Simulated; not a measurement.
# The cost of calculations on C2H11AlO2Si

C2H11AlO2Si has 17 atoms, and is taken here as neutral and with spin multiplicity 1. A run at the CCSD(T)/def2-SVP level (147 basis functions) needed 54 s, on 2 threads of an Arm Neoverse V2. Every run below took under a minute.

Neighbour distances include: Si–O 1.79 to 2.13 Å, Al–O 1.81 to 1.91 Å, Si–C 1.90 Å, Al–C 1.95 Å. Single points, run with an electronic-structure code. Each one ran with 2 threads of an Arm Neoverse V2.
- MP2 (def2-TZVPP, 362 functions; 14 frozen orbitals): 20 s; energy −764.04273 hartree, correlation energy −1.07429 hartree
- CCSD(T) (def2-SVP, 147 functions; 14 frozen orbitals): 54 s; energy −763.44640 hartree, correlation energy −0.94404 hartree

No cost ratio is given, since the runs differ in settings.

The CCSD(T)/def2-SVP run was launched with `dft run input.yaml --threads 2 --pin off --max-ram 6090MiB --events-out events.jsonl --progress --plain --runs-dir runs`.

Each time is the wall time of a single run on a host shared with other jobs, which makes it rough. The times of the program are those of a development build of December 2026. Unless noted, its times include a search for a lower state from other starts. Results belong to these settings; their convergence is not shown here.
